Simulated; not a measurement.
# The cost of calculations on Ir2O3

The system is a crystal of composition Ir2O3. A run at the r²SCAN level (10 atoms, 12×12×2 k mesh) needed 41 s, on 1 thread of an Arm Neoverse V1. Every run below took under ten minutes.

Starting cell: 10 atoms, space group P6_3/mmc, edges of 2.958, 2.958 and 16.685 Å, angles of 90°, 90° and 120°, 12.64 Å³ per atom. Relaxation of cell and atoms, computed with an electronic-structure code. Settings: plane waves to 420 eV with PAW; a 12×12×2 k mesh; no spin polarisation. PBE took 5.6 min on 1 thread of an Arm Neoverse V1. Result: relaxed volume 13.57 Å³/atom, gap 0.17 eV.

Another cell: 10 atoms, space group P6_3/mmc, edges of 2.971, 2.971 and 17.742 Å, angles of 90°, 90° and 120°, 13.57 Å³ per atom. Single point with forces and stress, run with an electronic-structure code. Settings: plane waves to 500 eV with PAW; a 12×12×2 k mesh; no spin polarisation. r²SCAN took 41 s on 1 thread of an Arm Neoverse V1. Result: gap 0.03 eV, pressure −5.1 GPa, largest force 0.445 eV/Å.

The r²SCAN run was launched with `dft run input.yaml --threads 1 --pin off --max-ram 2560MiB --backend cpu --events-out ev --progress --plain --runs-dir out`.

Each time is the wall time of a single run on a shared host, where other jobs can slow it. The times of the program are those of a development build of December 2026. Gaps are read on the k mesh, which can miss the band edges. The results hold for the settings shown, and need not be converged.
